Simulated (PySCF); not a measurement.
# CH2MgO2 at 3 levels of theory: results, times and hardware

CH2MgO2 has 6 atoms, and is taken here with a charge of +2 and with spin multiplicity 1. A run at the PBE0-D3(BJ)/def2-TZVP level (137 basis functions) took 1.9 s in PySCF, on 1 thread of an Arm Neoverse V1. Every run below took under ten seconds.

Neighbour distances: C–O 1.12 to 1.21 Å, Mg–H 1.66 Å, O–H 0.99 Å. No bond of normal length joins CHO2 and MgH, which come within 96.98 Å. Single points, run with PySCF 2.14.0 (with in-house routines). Settings: def2-TZVP (137 functions); density fitting. Hardware for each run: 1 thread of an Arm Neoverse V1.
- TPSS-D3(BJ): 5.6 s; energy −389.29072 hartree, HOMO–LUMO gap 3.85 eV
- PBE0-D3(BJ): 1.9 s; energy −388.92992 hartree, HOMO–LUMO gap 5.40 eV
- TPSSh-D3(BJ): 3.5 s; energy −389.25786 hartree, HOMO–LUMO gap 4.55 eV

On like hardware and at like settings, TPSSh-D3(BJ) took about 0.63 times as long as TPSS-D3(BJ). A ratio under one can come from fewer iterations or a quieter host. No ratio to TPSS-D3(BJ) is drawn for PBE0-D3(BJ), since the runs differ in settings.

Times are wall-clock times, each measured once on a host shared with other jobs, which makes it rough. The results hold for the settings shown, and need not be converged.
